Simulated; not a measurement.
# BNHO: results and run times by method

BNHO (SMILES N=B[O-]) has 4 atoms, and is taken here with a charge of −1 and with spin multiplicity 3, which need not be its ground state. A run at the CCSD(T)/def2-TZVPPD level (131 basis functions) needed 97 s, on 1 thread of an Intel Xeon at 2.5 GHz (Skylake/Cascade Lake). Every run below took under five minutes.

Neighbour distances: B–O 1.28 Å, B–N 1.47 Å, N–H 1.03 Å. Single point, computed with an electronic-structure code. Settings: def2-TZVPPD (131 functions); unrestricted. CCSD(T) (3 frozen orbitals) took 97 s on 1 thread of an Intel Xeon at 2.5 GHz (Skylake/Cascade Lake). Result: energy −155.16648 hartree, correlation energy −0.54634 hartree.

Another geometry was used too. Neighbour distances: B–O 1.26 Å, B–N 1.34 Å, N–H 1.01 Å. Single point, run with an electronic-structure code. Settings: def2-TZVPD (123 functions); unrestricted. PBE0 took 15 s on 1 thread of an Intel Xeon at 2.5 GHz (Skylake/Cascade Lake). Result: energy −155.28649 hartree.

The CCSD(T)/def2-TZVPPD run was launched with `dft run input.yaml --threads 1 --pin off --max-ram 2610MiB --events-out events.jsonl --progress --plain --runs-dir runs`.

Times are wall-clock times, each measured once on a host shared with other jobs, which makes it rough. The program was a development build of December 2026, and later builds may differ in speed. Unless noted, its times include a search for a lower state from other starts. Results belong to these settings; their convergence is not shown here.
